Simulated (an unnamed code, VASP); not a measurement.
MoSb2 at 2 levels of theory: results, times and hardware

The system is a crystal of composition MoSb2. A relaxation of cell and atoms at the r²SCAN level (6 atoms, 6×6×2 k mesh) took 3.3 min in the unnamed code, on 1 thread of an Intel Xeon at 2.5 GHz (Skylake/Cascade Lake).

Starting cell: 6 atoms, space group P6_3/mmc, edges of 3.575, 3.575 and 14.779 Å, angles of 90°, 90° and 120°, 27.26 Å³ per atom. Relaxation of cell and atoms, computed with the unnamed code. Settings: plane waves to 500 eV with PAW; a 6×6×2 k mesh; no spin polarisation. r²SCAN took 3.3 min on 1 thread of an Intel Xeon at 2.5 GHz (Skylake/Cascade Lake). Result: relaxed volume 24.11 Å³/atom, no gap.

Starting cell: 6 atoms, space group P6_3/mmc, edges of 3.308, 3.308 and 15.290 Å, angles of 90°, 90° and 120°, 24.15 Å³ per atom. Relaxation of cell and atoms, run with VASP 6.6.1. Settings: plane waves to 500 eV with PAW (Mo_sv, Sb); a 12×12×4 k mesh; no spin polarisation. PBE result: relaxed volume 23.80 Å³/atom, no gap.

The r²SCAN run was launched with:
    dft run input.yaml --threads 1 --pin off --max-ram 2560MiB --backend cpu --events-out ev --progress --plain --runs-dir out

Times are wall-clock times, each measured once on a host shared with other jobs, which makes it rough. The times of the unnamed code are those of a development build of December 2026. The results hold for the settings shown, and need not be converged.
